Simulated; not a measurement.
# How long does CCSD(T) take for BeGeH2?

BeGeH2 has 4 atoms, and is taken here as neutral and with spin multiplicity 5, which need not be its ground state. A run at the CCSD(T)/def2-QZVPP level (185 basis functions) needed 1.8 min, on 1 thread of an Arm Neoverse V1. Every run below took under five minutes.

Neighbour distances: Be–Ge 2.16 Å, Ge–H 1.54 Å. Single points, run with an electronic-structure code. Settings: def2-QZVPP (185 functions). Hardware for each run: 1 thread of an Arm Neoverse V1.

| Method | Energy (hartree) | Correlation energy (hartree) | Wall time | Notes |
| --- | --- | --- | --- | --- |
| BLYP | −2092.76998 | – | 27 s | unrestricted |
| PBE | −2092.37965 | – | 24 s | unrestricted |
| B97M-V | −2092.34960 | – | 41 s | unrestricted |
| r²SCAN | −2092.71494 | – | 12 s | unrestricted |
| HF | −2090.99434 | – | 9.5 s | unrestricted |
| B3LYP | −2092.77552 | – | 11 s | unrestricted |
| PBE0 | −2092.43759 | – | 9.0 s | unrestricted |
| ωB97M-V | −2092.57604 | – | 29 s | unrestricted |
| B2PLYP | −2092.27961 | – | 16 s | 15 frozen orbitals; unrestricted |
| CCSD(T) | −2091.13068 | −0.13863 | 1.8 min | 15 frozen orbitals; restricted open-shell |

No ratio to PBE is drawn for the higher levels, because of different settings or searches for a lower state.

The CCSD(T) run was launched with `dft run in.yaml --threads 1 --pin off --events-out ev --progress --plain --max-ram 2393MiB`.

Each time is the wall time of a single run on a shared host, where other jobs can slow it. The program was a development build of December 2026, and later builds may differ in speed. Unless noted, its times include a search for a lower state from other starts. The results hold for the settings shown, and need not be converged.
